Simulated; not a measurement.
What PBE and r²SCAN cost for BaH2

The system is a crystal of composition BaH2. A run at the r²SCAN level (3 atoms, 6×6×6 k mesh) took 2.1 s, on 1 thread of an Arm Neoverse V2. Every run below took under ten seconds.

Cell: 3 atoms, space group P6/mmm, edges of 3.365, 3.365 and 2.973 Å, angles of 90°, 90° and 120°, 9.72 Å³ per atom. Single points with forces and stress, computed with an electronic-structure code. Settings: a 6×6×6 k mesh; no spin polarisation. Each one ran with 1 thread of an Arm Neoverse V2.

Method  Basis        Gap (eV)  Pressure (GPa)  Wall time
LDA     PAW, 420 eV  none      29.9            0.76 s
PBE     PAW, 420 eV  none      37.2            0.83 s
r²SCAN  PAW, 500 eV  none      39.4            2.1 s

No ratio to PBE is drawn for r²SCAN, since the runs differ in settings.

The r²SCAN run was launched with:
    dft run input.yaml --threads 1 --pin off --max-ram 3072MiB --backend cpu --events-out ev --progress --plain --runs-dir out

Each time is the wall time of a single run on a host shared with other jobs, which makes it rough. The times of the program are those of a development build of December 2026. The results hold for the settings shown, and need not be converged.
